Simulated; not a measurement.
How long does HSE06 take for Ga10N10?

The system is a slab of composition Ga10N10. A run at the HSE06 level (20 atoms, 6×4×1 k mesh) needed 19 s, on one NVIDIA H100 GPU and 2 threads of an AMD EPYC 7R13 (Zen 3). Every run below took under five minutes.

Cell: 20 atoms, edges of 3.220, 5.239 and 26.084 Å, angles of 90°. Single points, run with an electronic-structure code. Settings: plane waves to 420 eV with PAW (an earlier set); no spin polarisation. Each run used one NVIDIA H100 GPU and 2 threads of an AMD EPYC 7R13 (Zen 3).

Method  k mesh  Gap (eV)  Wall time  Notes
PBE     14×8×1  1.49      6.1 s      also forces
HSE06   6×4×1   2.66      19 s

No ratio is drawn from the two times, since the runs differ in settings.

Another structure of this composition, at the start: 20 atoms, edges of 3.178, 5.170 and 25.925 Å, angles of 90°. Relaxation of the atoms, run with an electronic-structure code. Settings: plane waves to 500 eV with PAW (an earlier set); a 7×4×1 k mesh; no spin polarisation. r²SCAN+rVV10 took 4.6 min on 4 threads of an Intel Xeon Platinum 8259CL (Cascade Lake). Result: gap 1.99 eV.

The r²SCAN+rVV10 run was launched with:
    dft run input.yaml --threads 4 --pin off --max-ram 10240MiB --backend cpu --events-out ev --progress --plain --runs-dir out

Times are wall-clock times, each measured once on a host shared with other jobs, which makes it rough. Other jobs may have used the GPU too. The program was a development build of December 2026, and later builds may differ in speed. Gaps lie between the cell's highest filled and lowest empty level on the k mesh. The results hold for the settings shown, and need not be converged.
